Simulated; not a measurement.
# Timings for C4H5GeNOS: r²SCAN, CCSD(T) and more

C4H5GeNOS (SMILES O=Cc1nc[c]([GeH3])s1) has 13 atoms, and is taken here as neutral and with spin multiplicity 1. A run at the CCSD(T)/def2-SVP level (159 basis functions) took 2.5 min, on 2 threads of an Intel Xeon at 2.5 GHz (Skylake/Cascade Lake). Every run below took under five minutes.

Neighbour distances include: Ge–C 1.95 Å, C–S 1.73 to 1.75 Å, C–O 1.21 Å, C–N 1.31 to 1.36 Å. Single points, run with an electronic-structure code. Hardware for each run: 2 threads of an Intel Xeon at 2.5 GHz (Skylake/Cascade Lake).

| Method | Basis | Energy (hartree) | Correlation energy (hartree) | Wall time | Notes |
| --- | --- | --- | --- | --- | --- |
| MP2 | def2-TZVPP (346 functions) | −2758.16748 | −1.48755 | 60 s | 20 frozen orbitals |
| CCSD(T) | def2-SVP (159 functions) | −2757.25867 | −1.30872 | 2.5 min | 20 frozen orbitals |

No ratio is drawn from the two times, since the runs differ in settings.

Another geometry was used too. Neighbour distances include: Ge–C 1.93 Å, C–S 1.71 to 1.76 Å, C–O 1.20 Å, C–N 1.29 to 1.33 Å. Single point, computed with an electronic-structure code. Settings: def2-SVP (159 functions); no search from other starts. r²SCAN-D4 took 7.2 s on 2 threads of an Intel Xeon at 2.5 GHz (Skylake/Cascade Lake). Result: energy −2759.79345 hartree, HOMO–LUMO gap 3.12 eV.

The CCSD(T)/def2-SVP run was launched with `dft run input.yaml --threads 2 --pin off --max-ram 5220MiB --events-out events.jsonl --progress --plain --runs-dir runs`.

Each time is the wall time of a single run on a host shared with other jobs, which makes it rough. The times of the program are those of a development build of December 2026. Unless noted, its times include a search for a lower state from other starts. Results belong to these settings; their convergence is not shown here.
